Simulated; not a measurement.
C4H8CuN4: results and run times by method

C4H8CuN4 has 17 atoms, and is taken here with a charge of −1 and with spin multiplicity 1. A run at the PBE0-D4/def2-TZVP level (341 basis functions) finished in 11 s, on 4 threads of an Arm Neoverse V2. Every run below took under a minute.

Neighbour distances include: Cu–N 2.15 Å, Cu–C 1.94 Å, C–N 1.18 to 1.47 Å, C–C 1.53 Å. Single points, run with an electronic-structure code. Settings: def2-TZVP (341 functions); no search from other starts. Each run used 4 threads of an Arm Neoverse V2.

Method   Energy (hartree)  HOMO–LUMO gap (eV)  Wall time  Notes
BLYP-D4  −2016.96762       0.69                6.0 s      started from an earlier run
PBE-D4   −2016.27179       0.76                6.0 s      started from an earlier run
PBE0-D4  −2016.27316       2.87                11 s

No ratio to PBE-D4 is drawn for PBE0-D4, since the runs differ in settings. The highest filled level lies above zero in at least one run, where the extra charge is then held only by the finite basis.

The PBE0-D4 run was launched with:
    dft run in.yaml --threads 4 --pin off --events-out ev --progress --plain --max-ram 6963MiB

Times are wall-clock times, each measured once on a shared host, where other jobs can slow it. The program was a development build of December 2026, and later builds may differ in speed. The results hold for the settings shown, and need not be converged.
